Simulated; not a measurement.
# How long does HSE06 take for In31BiO48?

The system is a supercell of composition In31BiO48 with a charge of +2 per cell. A run at the HSE06 level (80 atoms, 1×1×1 shifted k mesh) needed 50 s, on one NVIDIA H100 GPU and 4 threads of an AMD EPYC 7R13 (Zen 3).

Cell: 80 atoms, edges of 10.161 Å, angles of 90°, 13.12 Å³ per atom. Single points with forces, populations and analysis of states, run with an electronic-structure code. Settings: a 1×1×1 shifted k mesh; no spin polarisation; symmetry off. Each run used one NVIDIA H100 GPU and 4 threads of an AMD EPYC 7R13 (Zen 3).
- r²SCAN (plane waves to 500 eV with PAW): 7.9 s; gap 1.72 eV, largest force 0.191 eV/Å
- HSE06 (plane waves to 420 eV with PAW): 50 s; gap 2.64 eV, largest force 0.526 eV/Å

No ratio is drawn from the two times, since the runs differ in settings.

The HSE06 run was launched with `dft run in.yaml --threads 4 --pin off --max-ram 42750MiB --runs-dir r --events-out ev --progress --plain --backend cuda --devices 0, --max-vram 37GiB`.

Times are wall-clock times, each measured once on a shared host, where other jobs can slow it. Other jobs may have used the GPU too. The times of the program are those of a development build of December 2026. Gaps lie between the cell's highest filled and lowest empty level on the k mesh. The results hold for the settings shown, and need not be converged.
